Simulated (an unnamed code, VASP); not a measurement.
Ag3Cu13I16 at 2 levels of theory: results, times and hardware

The system is a periodic cell of composition Ag3Cu13I16. A run at the HSE06 level (64 atoms, 1×1×1 k mesh) took 58 s in the unnamed code, on one NVIDIA GB200 GPU and 8 threads of an Arm Neoverse V2.

Cell: 64 atoms, space group P1, edges of 12.064 Å, angles of 90°, 27.43 Å³ per atom. Single point with forces, populations and analysis of states, run with the unnamed code. Settings: plane waves to 420 eV with PAW; a 1×1×1 k mesh; no spin polarisation. HSE06 took 58 s on one NVIDIA GB200 GPU and 8 threads of an Arm Neoverse V2. Result: gap 2.63 eV, largest force 0.078 eV/Å.

The cell is the same as above. Single point with forces and stress, run with VASP 6.6.1. Settings: plane waves to 520 eV with PAW (Ag, Cu, I); a 1×1×1 shifted k mesh; no spin polarisation; symmetry off; PBEsol. Result: gap 1.94 eV, pressure 0.1 GPa, largest force 0.027 eV/Å.

The HSE06 run was launched with:
    dft run in.yaml --threads 8 --pin off --max-ram 118750MiB --runs-dir r --events-out ev --progress --plain --backend cuda --devices 0, --max-vram 170GiB

Times are wall-clock times, each measured once on a host shared with other jobs, which makes it rough. Other jobs may have used the GPU too. The times of the unnamed code are those of a development build of December 2026. Gaps are read on the k mesh, which can miss the band edges. Results belong to these settings; their convergence is not shown here.
